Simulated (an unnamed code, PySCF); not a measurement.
C2HF2Si at 9 levels of theory: results, times and hardware

C2HF2Si has 6 atoms, and is taken here with a charge of +1 and with spin multiplicity 1. A run at the CCSD(T)/def2-SVPD level (118 basis functions) needed 2.7 min in the unnamed code, on 1 thread of an Intel Xeon Platinum 8259CL (Cascade Lake).

Neighbour distances: Si–F 1.58 Å, Si–C 1.81 Å, C–C 1.21 Å, Si–H 1.47 Å. Single points, run with the unnamed code. Settings: def2-SVPD (118 functions). Hardware for each run: 1 thread of an Intel Xeon Platinum 8259CL (Cascade Lake).

Method   Energy (hartree)  Correlation energy (hartree)  HOMO–LUMO gap (eV)  Wall time  Notes
PBE      −564.73906        –                             –                   27 s
SVWN5    −562.04750        –                             –                   20 s
r²SCAN   −565.00122        –                             –                   67 s
HF       −563.32024        –                             9.27                23 s
B3LYP    −565.17181        –                             1.27                34 s
PBE0     −564.73617        –                             1.71                29 s
MP2      −563.96708        −0.64684                      –                   32 s       9 frozen orbitals
CCSD(T)  −564.04175        −0.72151                      –                   2.7 min    9 frozen orbitals

No ratio to PBE is drawn for the higher levels, because of different settings or searches for a lower state. MP2 gives 90 % of the correlation energy of CCSD(T).

The geometry is the same as above. Single points, computed with PySCF 2.14.0. Settings: def2-SVPD (118 functions). Each one ran with 1 thread of an Arm Neoverse V1.

Method  Energy (hartree)  HOMO–LUMO gap (eV)  Notes
PBE0    −564.72925        1.30
B2PLYP  −564.81087        –                   9 frozen orbitals

The CCSD(T) run was launched with:
    dft run run.yaml --threads 1 --pin off --max-ram 3480MiB --events-out events.jsonl --progress --plain --runs-dir runs

Each time is the wall time of a single run on a shared host, where other jobs can slow it. The unnamed code was a development build of December 2026, and later builds may differ in speed. Unless noted, its times include a search for a lower state from other starts. Results belong to these settings; their convergence is not shown here.
